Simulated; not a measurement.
How long does CCSD(T) take for CH9BSi2?

CH9BSi2 (SMILES [SiH3]BC[SiH3]) has 13 atoms, and is taken here as neutral and with spin multiplicity 1. A run at the CCSD(T)/def2-TZVPP level (272 basis functions) took 98 s, on 4 threads of an Arm Neoverse V1.

Neighbour distances include: Si–C 1.90 Å, B–Si 2.02 Å, B–C 1.53 Å, Si–H 1.48 to 1.49 Å. Single points, run with an electronic-structure code. Each one ran with 4 threads of an Arm Neoverse V1.

Method        Basis                       Energy (hartree)  Correlation energy (hartree)  HOMO–LUMO gap (eV)  Dipole (D)  Wall time  Notes
LDA           def2-TZVPP (272 functions)  −644.30791        –                             3.77                –           1.4 s
revPBE-D4     def2-TZVPP (272 functions)  −647.25003        –                             4.01                –           2.0 s
B97M-V        def2-TZVPP (272 functions)  −647.23281        –                             4.48                –           10 s
r²SCAN-D4     def2-TZVPP (272 functions)  −647.26629        –                             4.48                1.49        4.8 s      also forces
CAM-B3LYP-D4  def2-TZVPP (272 functions)  −647.33985        –                             8.58                –           3.5 s
HSE06-D4      def2-TZVPP (272 functions)  −647.01584        –                             5.30                –           3.3 s
PBE0-D4       def2-TZVPP (272 functions)  −647.03515        –                             6.08                –           3.0 s
B2PLYP        def2-TZVPP (272 functions)  −647.04828        –                             –                   –           5.5 s      12 frozen orbitals
MP2           def2-QZVPP (524 functions)  −646.27163        −0.57194                      –                   –           23 s       12 frozen orbitals
RPA@PBE       def2-TZVPP (272 functions)  −646.65561        −1.03168                      –                   –           4.8 s      12 frozen orbitals
CCSD(T)       def2-TZVPP (272 functions)  −646.30646        −0.62800                      –                   –           98 s       12 frozen orbitals

On like hardware and at like settings, B2PLYP/def2-TZVPP took about 4.1 times as long as LDA/def2-TZVPP, RPA@PBE/def2-TZVPP about 3.5 times and CCSD(T)/def2-TZVPP about 73 times. No ratio to LDA/def2-TZVPP is drawn for r²SCAN-D4/def2-TZVPP or MP2/def2-QZVPP, since the runs differ in settings.

The CCSD(T)/def2-TZVPP run was launched with:
    dft run in.yaml --threads 4 --pin off --events-out ev --progress --plain --max-ram 10444MiB

Times are wall-clock times, each measured once on a shared host, where other jobs can slow it. The times of the program are those of a development build of December 2026. Unless noted, its times include a search for a lower state from other starts. Results belong to these settings; their convergence is not shown here.
